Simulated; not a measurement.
# The cost of calculations on La2NO2

The system is a periodic cell of composition La2NO2. A run at the r²SCAN level (10 atoms, 10×6×6 k mesh) finished in 2.1 min, on 1 thread of an Intel Xeon 6975P-C (Granite Rapids). Every run below took under five minutes.

Cell: 10 atoms, space group P-1, edges of 4.000, 6.851 and 7.056 Å, angles of 97.1°, 98.2° and 93.7°, 18.93 Å³ per atom. Single points with forces and stress, computed with an electronic-structure code. Settings: no spin polarisation. Each run used 1 thread of an Intel Xeon 6975P-C (Granite Rapids).
- PBE (plane waves to 420 eV with PAW; 6×4×4 mesh): 24 s; no gap, pressure 0.0 GPa, largest force 0.034 eV/Å
- r²SCAN (plane waves to 500 eV with PAW; 10×6×6 mesh): 2.1 min; gap 0.27 eV, pressure −1.0 GPa, largest force 0.195 eV/Å

No cost ratio is given, since the runs differ in settings.

The r²SCAN run was launched with `dft run input.yaml --threads 1 --pin off --max-ram 2560MiB --backend cpu --events-out ev --progress --plain --runs-dir out`.

Each time is the wall time of a single run on a host shared with other jobs, which makes it rough. The program was a development build of December 2026, and later builds may differ in speed. Gaps are read on the k mesh, which can miss the band edges. Results belong to these settings; their convergence is not shown here.
